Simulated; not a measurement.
# Timings for CuSi2H4Cl: r²SCAN, CCSD(T) and more

CuSi2H4Cl (SMILES [SiH3][Cu-][SiH+]Cl) has 8 atoms, and is taken here as neutral and with spin multiplicity 1. A run at the CCSD(T)/def2-SVP level (105 basis functions) finished in 15 s, on 2 threads of an Arm Neoverse V2. Every run below took under a minute.

Neighbour distances: Cu–Si 2.22 to 2.30 Å, Si–Cl 2.09 Å, Si–H 1.50 to 1.52 Å. Single points, run with an electronic-structure code. Each one ran with 2 threads of an Arm Neoverse V2.

| Method | Basis | Energy (hartree) | Correlation energy (hartree) | HOMO–LUMO gap (eV) | Dipole (D) | Wall time | Notes |
| --- | --- | --- | --- | --- | --- | --- | --- |
| PBE0 | def2-TZVPD (216 functions) | −2681.51540 | – | 3.65 | 2.91 | 12 s | also forces |
| MP2 | def2-TZVPP (246 functions) | −2679.97099 | −1.33077 | – | – | 11 s | 20 frozen orbitals |
| CCSD(T) | def2-SVP (105 functions) | −2678.82683 | −0.77947 | – | – | 15 s | 20 frozen orbitals |

No ratio to PBE0/def2-TZVPD is drawn for MP2/def2-TZVPP or CCSD(T)/def2-SVP, since the runs differ in settings.

Another geometry was used too. Neighbour distances: Cu–Si 2.27 to 2.37 Å, Si–Cl 2.04 Å, Si–H 1.49 Å. Single point, run with an electronic-structure code. Settings: def2-SVP (105 functions); no search from other starts. r²SCAN-D4 took 2.6 s on 2 threads of an Arm Neoverse V2. Result: energy −2681.45625 hartree, HOMO–LUMO gap 1.19 eV.

The CCSD(T)/def2-SVP run was launched with `dft run input.yaml --threads 2 --pin off --max-ram 4350MiB --events-out events.jsonl --progress --plain --runs-dir runs`.

Each time is the wall time of a single run on a host shared with other jobs, which makes it rough. The times of the program are those of a development build of December 2026. Unless noted, its times include a search for a lower state from other starts. Results belong to these settings; their convergence is not shown here.
